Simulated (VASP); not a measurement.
# The cost of calculations on ScHg

The system is a crystal of composition ScHg. A relaxation of cell and atoms at the r²SCAN level (2 atoms, 12×12×12 k mesh) took 5.1 min in VASP, with 1 MPI rank on an Intel Xeon Platinum 8488C (Sapphire Rapids).

Starting cell: 2 atoms, space group Pm-3m, edges of 3.480 Å, angles of 90°, 21.07 Å³ per atom. Relaxations of cell and atoms, computed with VASP 6.6.1. Settings: no spin polarisation.

| Method | Basis | k mesh | Relaxed volume (Å³/atom) | Gap (eV) | Wall time | Hardware |
| --- | --- | --- | --- | --- | --- | --- |
| LDA | PAW (Hg, Sc_sv), 600 eV | 12×12×12 | 20.24 | none | 93 s | 1 MPI rank, AMD EPYC 9R45 (Zen 5) |
| PBE | PAW (Hg, Sc_sv), 600 eV | 12×12×12 | 21.94 | none | 97 s | 1 MPI rank, AMD EPYC 9R45 (Zen 5) |
| r²SCAN | PAW (Hg, Sc_sv), 600 eV | 12×12×12 | 21.50 | none | 5.1 min | 1 MPI rank, Intel Xeon Platinum 8488C (Sapphire Rapids) |
| r²SCAN | PAW (Hg, Sc_sv), 550 eV | 16×16×16 | 21.50 | none | 11 min | 1 MPI rank, Intel Xeon |

No ratio to PBE is drawn for r²SCAN (12×12×12 mesh) or r²SCAN (16×16×16 mesh), since the runs differ in hardware and settings. The cell relaxes to 21.50 Å³ per atom with r²SCAN (12×12×12 mesh), against 21.94 with PBE. The time of r²SCAN (12×12×12 mesh) includes a first step with PBE, which took 28 s. The time of r²SCAN (16×16×16 mesh) includes a first relaxation with PBE, which took 2.1 min.

Each step of the r²SCAN (12×12×12 mesh) run was launched with `mpirun -np 1 vasp_std > vasp.out`.

Times are wall-clock times, each measured once on a host shared with other jobs, which makes it rough. The results hold for the settings shown, and need not be converged.
